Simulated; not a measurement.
# C3H7GaN2 at 2 levels of theory: results, times and hardware

C3H7GaN2 (SMILES [CH3][Ga]([C]#N)[CH2]N) has 13 atoms, and is taken here as neutral and with spin multiplicity 1. A run at the r²SCAN-D4/def2-SVP level (137 basis functions) needed 2.4 s, on 2 threads of an AMD EPYC 7R43 (Zen 3). Every run below took under ten seconds.

Neighbour distances: Ga–C 2.04 to 2.12 Å, C–N 1.15 to 1.44 Å, N–H 1.02 Å, C–H 1.09 to 1.10 Å. Single points, run with an electronic-structure code. Each one ran with 2 threads of an AMD EPYC 7R43 (Zen 3).

| Method | Basis | Energy (hartree) | HOMO–LUMO gap (eV) | Wall time | Notes |
| --- | --- | --- | --- | --- | --- |
| r²SCAN-D4 | def2-SVP (137 functions) | −2152.30333 | 2.77 | 2.4 s | no search from other starts |
| HF | STO-3G (50 functions) | −2124.61299 | – | 0.67 s |  |

No ratio is drawn from the two times, since the runs differ in settings.

The r²SCAN-D4/def2-SVP run was launched with `dft run input.yaml --threads 2 --pin off --max-ram 5220MiB --events-out events.jsonl --progress --plain --runs-dir runs`.

Each time is the wall time of a single run on a shared host, where other jobs can slow it. The program was a development build of December 2026, and later builds may differ in speed. Unless noted, its times include a search for a lower state from other starts. Results belong to these settings; their convergence is not shown here.
